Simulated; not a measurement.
# C3H10OSi2 at 3 levels of theory: results, times and hardware

C3H10OSi2 (SMILES [SiH3]C1([SiH3])COC1) has 16 atoms, and is taken here as neutral and with spin multiplicity 1. A run at the CCSD(T)/def2-SVP level (142 basis functions) took 42 s, on 2 threads of an Arm Neoverse V2. Every run below took under a minute.

Neighbour distances include: Si–C 1.89 Å, C–O 1.43 Å, C–C 1.56 Å, Si–H 1.49 to 1.50 Å. Single points, computed with an electronic-structure code. Hardware for each run: 2 threads of an Arm Neoverse V2.

| Method | Basis | Energy (hartree) | Correlation energy (hartree) | Wall time | Notes |
| --- | --- | --- | --- | --- | --- |
| MP2 | def2-TZVPP (348 functions) | −773.18808 | −0.99636 | 19 s | 14 frozen orbitals |
| CCSD(T) | def2-SVP (142 functions) | −772.67211 | −0.90526 | 42 s | 14 frozen orbitals |

No cost ratio is given, since the runs differ in settings.

Another geometry was used too. Neighbour distances include: Si–C 1.90 Å, C–O 1.42 Å, C–C 1.54 Å, Si–H 1.46 Å. Single point, computed with an electronic-structure code. Settings: def2-SVP (142 functions); no search from other starts. r²SCAN-D4 took 4.8 s on 2 threads of an Arm Neoverse V2. Result: energy −773.98921 hartree, HOMO–LUMO gap 5.84 eV.

The CCSD(T)/def2-SVP run was launched with `dft run input.yaml --threads 2 --pin off --max-ram 5220MiB --events-out events.jsonl --progress --plain --runs-dir runs`.

Each time is the wall time of a single run on a shared host, where other jobs can slow it. The times of the program are those of a development build of December 2026. Unless noted, its times include a search for a lower state from other starts. The results hold for the settings shown, and need not be converged.
